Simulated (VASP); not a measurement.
# What PBE and r²SCAN cost for Si47As

The system is a supercell of composition Si47As with a charge of +1 per cell. A run at the r²SCAN level (48 atoms, 3×2×2 k mesh) needed 39 min in VASP, with 1 MPI rank on an Intel Xeon.

Cell: 48 atoms, edges of 7.332, 9.776 and 8.304 Å, angles of 90°, 90° and 120°, 10.74 Å³ per atom. Single points with forces and stress, run with VASP 6.6.1. Settings: a 3×2×2 k mesh; no spin polarisation.

| Method | Basis | Gap (eV) | Largest force (eV/Å) | Wall time | Hardware | Notes |
| --- | --- | --- | --- | --- | --- | --- |
| PBE | PAW (As, Si), 400 eV | none | 0.040 | 9.2 min | 1 MPI rank, AMD EPYC (Zen 5) |  |
| r²SCAN | PAW (As, Si), 440 eV | none | 0.048 | 39 min | 1 MPI rank, Intel Xeon | also field gradients |

No cost ratio is given, since the runs differ in hardware and settings. The time of r²SCAN includes a first step with PBE, which took 12 min.

Each step of the r²SCAN run was launched with `mpirun -np 1 vasp_std > vasp.out`.

Times are wall-clock times, each measured once on a shared host, where other jobs can slow it. The results hold for the settings shown, and need not be converged.
